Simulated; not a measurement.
# Timings for C5H5Br: r²SCAN, CCSD(T) and more

C5H5Br (SMILES BrC1=CCC=C1) has 11 atoms, and is taken here as neutral and with spin multiplicity 1. A run at the CCSD(T)/def2-SVP level (127 basis functions) needed 18 s, on 2 threads of an Intel Xeon Platinum 8375C (Ice Lake). Every run below took under a minute.

Neighbour distances: C–Br 1.89 Å, C–C 1.35 to 1.51 Å, C–H 1.09 to 1.11 Å. Single points, run with an electronic-structure code. Each one ran with 2 threads of an Intel Xeon Platinum 8375C (Ice Lake).
- MP2 (def2-TZVPP, 273 functions; 14 frozen orbitals): 11 s; energy −2765.76953 hartree, correlation energy −1.07548 hartree
- CCSD(T) (def2-SVP, 127 functions; 14 frozen orbitals): 18 s; energy −2765.13045 hartree, correlation energy −0.96319 hartree

No cost ratio is given, since the runs differ in settings.

Another geometry was used too. Neighbour distances: C–Br 1.89 Å, C–C 1.34 to 1.49 Å, C–H 1.07 to 1.09 Å. Single point, run with an electronic-structure code. Settings: def2-SVP (127 functions); no search from other starts. r²SCAN-D4 took 4.8 s on 2 threads of an AMD EPYC (Zen 3). Result: energy −2767.08057 hartree, HOMO–LUMO gap 4.07 eV.

The CCSD(T)/def2-SVP run was launched with `dft run input.yaml --threads 2 --pin off --max-ram 4350MiB --events-out events.jsonl --progress --plain --runs-dir runs`.

Times are wall-clock times, each measured once on a shared host, where other jobs can slow it. The program was a development build of December 2026, and later builds may differ in speed. Unless noted, its times include a search for a lower state from other starts. The results hold for the settings shown, and need not be converged.
